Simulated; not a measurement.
# Timings for Ba7Ti8CoO24: PBEsol and r²SCAN

The system is a supercell of composition Ba7Ti8CoO24. A run at the r²SCAN level (40 atoms, 1×1×1 shifted k mesh) took 5.2 s, on one NVIDIA GB200 GPU and 8 threads of an Arm Neoverse V2. Every run below took under a minute.

Cell: 40 atoms, edges of 7.940 Å, angles of 90°, 12.52 Å³ per atom. Single point with forces, populations and analysis of states, run with an electronic-structure code. Settings: plane waves to 500 eV with PAW; a 1×1×1 shifted k mesh; spin-polarised; symmetry off; total moment held. r²SCAN took 5.2 s on one NVIDIA GB200 GPU and 8 threads of an Arm Neoverse V2. Result: gap 1.35 eV, net moment 1.00 μB.

Starting cell: 40 atoms, edges of 7.940 Å, angles of 90°, 12.52 Å³ per atom. Its atoms' positions may differ from those above. Relaxation of the atoms, computed with an electronic-structure code. Further output: populations. Settings: plane waves to 420 eV with PAW; a 1×1×1 shifted k mesh; spin-polarised; symmetry off. PBEsol took 18 s on one NVIDIA GB200 GPU and 8 threads of an Arm Neoverse V2. Result: gap 0.70 eV, net moment 3.00 μB.

The r²SCAN run was launched with `dft run in.yaml --threads 8 --pin off --max-ram 118750MiB --runs-dir r --events-out ev --progress --plain --backend cuda --devices 0, --max-vram 170GiB`.

Each time is the wall time of a single run on a shared host, where other jobs can slow it. Other jobs may have used the GPU too. The program was a development build of December 2026, and later builds may differ in speed. With spin, its times can include a search for a lower state. Gaps lie between the cell's highest filled and lowest empty level on the k mesh. The 1×1×1 mesh is coarse, and a denser one would cost more. The results hold for the settings shown, and need not be converged.
